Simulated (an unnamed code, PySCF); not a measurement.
# What B97-D cost for C4H6N2

C4H6N2 (SMILES Cn1cccn1) has 12 atoms, and is taken here as neutral and with spin multiplicity 1. A run at the MP2/def2-TZVPP level (270 basis functions) finished in the unnamed code, on 2 threads of an Intel Xeon at 2.5 GHz (Skylake/Cascade Lake).

Neighbour distances: N–N 1.33 Å, C–N 1.33 to 1.44 Å, C–C 1.38 to 1.41 Å, C–H 1.09 to 1.10 Å. NMR calculations, run with PySCF 2.14.0 (with in-house routines). Settings: pcSseg-2 (300 functions); density fitting. Each run used 1 thread of an Arm Neoverse V1.

| Method | Mean C shielding (ppm) | Mean H shielding (ppm) | HOMO–LUMO gap (eV) | Wall time |
| --- | --- | --- | --- | --- |
| B97-D | 74.5 | 25.95 | 5.41 | 54 s |
| KT2 | 81.2 | 25.72 | 5.44 | 52 s |
| B3LYP | 70.0 | 25.90 | 6.96 | 36 s |
| PBE0 | 75.0 | 25.74 | 7.43 | 35 s |
| mPW1PW91 | 74.1 | 25.80 | 7.43 | 36 s |

At the same numerical settings on the same kind of machine, PBE0 took about 0.65 times as long as B97-D. A ratio under one can come from fewer iterations or a quieter host.

Another geometry was used too. Neighbour distances: N–N 1.35 Å, C–N 1.34 to 1.45 Å, C–C 1.39 to 1.42 Å, C–H 1.09 to 1.11 Å. Single points, run with the unnamed code. Each one ran with 2 threads of an Intel Xeon at 2.5 GHz (Skylake/Cascade Lake).

| Method | Basis | Energy (hartree) | Correlation energy (hartree) | Notes |
| --- | --- | --- | --- | --- |
| MP2 | def2-TZVPP (270 functions) | −264.98401 | −1.06232 | 6 frozen orbitals |
| CCSD(T) | def2-SVP (114 functions) | −264.57101 | −0.94255 | 6 frozen orbitals |

Another geometry was used too. Neighbour distances: N–N 1.33 Å, C–N 1.32 to 1.43 Å, C–C 1.38 to 1.40 Å, C–H 1.07 to 1.09 Å. Single point, computed with the unnamed code. Settings: def2-SVP (114 functions); no search from other starts. r²SCAN-D4 result: energy −265.16685 hartree, HOMO–LUMO gap 5.96 eV.

The MP2/def2-TZVPP run was launched with `dft run input.yaml --threads 2 --pin off --max-ram 5220MiB --events-out events.jsonl --progress --plain --runs-dir runs`.

Times are wall-clock times, each measured once on a host shared with other jobs, which makes it rough. The results hold for the settings shown, and need not be converged.
